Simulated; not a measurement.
# How long does CCSD(T) take for Si2O?

Si2O has 3 atoms, and is taken here with a charge of +1 and with spin multiplicity 4, which need not be its ground state. A run at the CCSD(T)/cc-pVDZ level (50 basis functions) took 0.96 s, on 1 thread of an Arm Neoverse V2. Every run below took under ten seconds.

Neighbour distances: Si–O 1.64 Å. Single points, run with an electronic-structure code.

| Method | Basis | Energy (hartree) | Correlation energy (hartree) | Wall time | Hardware | Notes |
| --- | --- | --- | --- | --- | --- | --- |
| PBE | cc-pVTZ (98 functions) | −653.47192 | – | 3.2 s | 1 × NVIDIA H100 + 2 threads, AMD EPYC 7R13 (Zen 3) | unrestricted |
| r²SCAN | cc-pVTZ (98 functions) | −653.75365 | – | 3.5 s | 1 × NVIDIA H100 + 2 threads, AMD EPYC 7R13 (Zen 3) | unrestricted |
| HF | cc-pVTZ (98 functions) | −652.43233 | – | 8.0 s | 1 thread, AMD EPYC 7R13 (Zen 3) | unrestricted |
| B3LYP | cc-pVTZ (98 functions) | −653.86759 | – | 2.2 s | 1 × NVIDIA H100 + 2 threads, AMD EPYC 7R13 (Zen 3) | unrestricted |
| PBE0 | cc-pVTZ (98 functions) | −653.50820 | – | 1.8 s | 1 × NVIDIA H100 + 2 threads, AMD EPYC 7R13 (Zen 3) | unrestricted |
| ωB97M-V | cc-pVTZ (98 functions) | −653.77211 | – | 4.1 s | 1 × NVIDIA H100 + 2 threads, AMD EPYC 7R13 (Zen 3) | unrestricted |
| B2PLYP | cc-pVTZ (98 functions) | −653.54936 | – | 3.9 s | 1 × NVIDIA H100 + 2 threads, AMD EPYC 7R13 (Zen 3) | 11 frozen orbitals; unrestricted |
| RPA@PBE | cc-pVTZ (98 functions) | −653.00138 | −0.66066 | 4.5 s | 1 × NVIDIA H100 + 2 threads, AMD EPYC 7R13 (Zen 3) | 11 frozen orbitals; unrestricted |
| CCSD(T) | cc-pVDZ (50 functions) | −652.67961 | −0.30886 | 0.96 s | 1 thread, Arm Neoverse V2 | 11 frozen orbitals; restricted open-shell; no search from other starts |

No ratio to PBE/cc-pVTZ is drawn for the higher levels, because of different hardware or settings or searches for a lower state. The T1 diagnostic reaches 0.052, so coupled cluster is less dependable here than usual.

The CCSD(T)/cc-pVDZ run was launched with `dft run in.yaml --threads 1 --pin off --events-out ev --progress --plain --max-ram 2393MiB`.

Times are wall-clock times, each measured once on a host shared with other jobs, which makes it rough. Other jobs may have used the GPU too. The times of the program are those of a development build of December 2026. Unless noted, its times include a search for a lower state from other starts. Results belong to these settings; their convergence is not shown here.
